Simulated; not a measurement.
# C4H5FSi at 3 levels of theory: results, times and hardware

C4H5FSi (SMILES C#CC=C[SiH2]F) has 11 atoms, and is taken here as neutral and with spin multiplicity 1. A run at the CCSD(T)/def2-SVP level (113 basis functions) finished in 15 s, on 2 threads of an Intel Xeon at 2.7 GHz.

Neighbour distances include: Si–F 1.64 Å, Si–C 1.87 Å, C–C 1.23 to 1.42 Å, Si–H 1.50 Å. Single points, computed with an electronic-structure code. Each run used 2 threads of an Intel Xeon at 2.7 GHz.
- MP2 (def2-TZVPP, 267 functions; 10 frozen orbitals): 9.3 s; energy −543.83473 hartree, correlation energy −0.99059 hartree
- CCSD(T) (def2-SVP, 113 functions; 10 frozen orbitals): 15 s; energy −543.30615 hartree, correlation energy −0.86877 hartree

No ratio is drawn from the two times, since the runs differ in settings.

Another geometry was used too. Neighbour distances include: Si–F 1.61 Å, Si–C 1.87 Å, C–C 1.20 to 1.41 Å, Si–H 1.46 Å. Single point, run with an electronic-structure code. Settings: def2-SVP (113 functions); no search from other starts. r²SCAN-D4 took 1.5 s on 2 threads of an Intel Xeon at 2.7 GHz. Result: energy −544.27784 hartree.

The CCSD(T)/def2-SVP run was launched with `dft run input.yaml --threads 2 --pin off --max-ram 4350MiB --events-out events.jsonl --progress --plain --runs-dir runs`.

Times are wall-clock times, each measured once on a shared host, where other jobs can slow it. The times of the program are those of a development build of December 2026. Unless noted, its times include a search for a lower state from other starts. The results hold for the settings shown, and need not be converged.
